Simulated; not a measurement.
# How long does r²SCAN take for YbAuF4?

The system is a crystal of composition YbAuF4. A run at the r²SCAN level (6 atoms, 8×8×6 k mesh) finished in 98 s, on 1 thread of an Intel Xeon 6975P-C (Granite Rapids).

Starting cell: 6 atoms, space group P4/mmm, edges of 3.749, 3.749 and 6.929 Å, angles of 90°, 16.23 Å³ per atom. Relaxation of cell and atoms, computed with an electronic-structure code. Further output: populations. Settings: plane waves to 420 eV with PAW; a 3×3×2 k mesh; spin-polarised. PBE took 64 s on 1 thread of an Intel Xeon 6975P-C (Granite Rapids). Result: relaxed volume 24.63 Å³/atom, no gap, net moment 0.97 μB.

Another cell: 6 atoms, space group P4/mmm, edges of 3.864, 3.864 and 5.960 Å, angles of 90°, 14.83 Å³ per atom. Single point with forces, stress and populations, computed with an electronic-structure code. Settings: plane waves to 500 eV with PAW; an 8×8×6 k mesh; spin-polarised. r²SCAN took 98 s on 1 thread of an Intel Xeon 6975P-C (Granite Rapids). Result: gap 0.14 eV, pressure −4.7 GPa, largest force 0.329 eV/Å, net moment 1.00 μB.

The r²SCAN run was launched with `dft run input.yaml --threads 1 --pin off --max-ram 2560MiB --backend cpu --events-out ev --progress --plain --runs-dir out`.

Times are wall-clock times, each measured once on a shared host, where other jobs can slow it. The times of the program are those of a development build of December 2026. With spin, its times can include a search for a lower state. Gaps are read on the k mesh, which can miss the band edges. The 3×3×2 mesh is coarse, and a denser one would cost more. Some runs may not have reached the lowest state. Results belong to these settings; their convergence is not shown here.
